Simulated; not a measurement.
# What r²SCAN and PBE0 cost for CH5AlBFO

CH5AlBFO (SMILES CB[O][AlH][F]) has 10 atoms, and is taken here as neutral and with spin multiplicity 3, which need not be its ground state. A run at the PBE0/def2-TZVPD level (242 basis functions) finished in 26 s, on 2 threads of an Arm Neoverse V1.

Neighbour distances include: Al–F 1.67 Å, Al–O 1.70 Å, B–O 1.36 Å, B–C 1.57 Å. Single point, run with an electronic-structure code. Settings: def2-TZVPD (242 functions); unrestricted. PBE0 took 26 s on 2 threads of an Arm Neoverse V1. Result: energy −483.16442 hartree.

Another geometry was used too. Neighbour distances include: Al–F 1.65 Å, Al–O 1.66 Å, B–O 1.34 Å, B–C 1.58 Å. Single point, run with an electronic-structure code. Settings: def2-SVP (99 functions); unrestricted; no search from other starts. r²SCAN-D4 took 3.3 s on 2 threads of an Arm Neoverse V1. Result: energy −483.03278 hartree.

The PBE0/def2-TZVPD run was launched with `dft run input.yaml --threads 2 --pin off --max-ram 4350MiB --events-out events.jsonl --progress --plain --runs-dir runs`.

Each time is the wall time of a single run on a host shared with other jobs, which makes it rough. The program was a development build of December 2026, and later builds may differ in speed. Unless noted, its times include a search for a lower state from other starts. The results hold for the settings shown, and need not be converged.
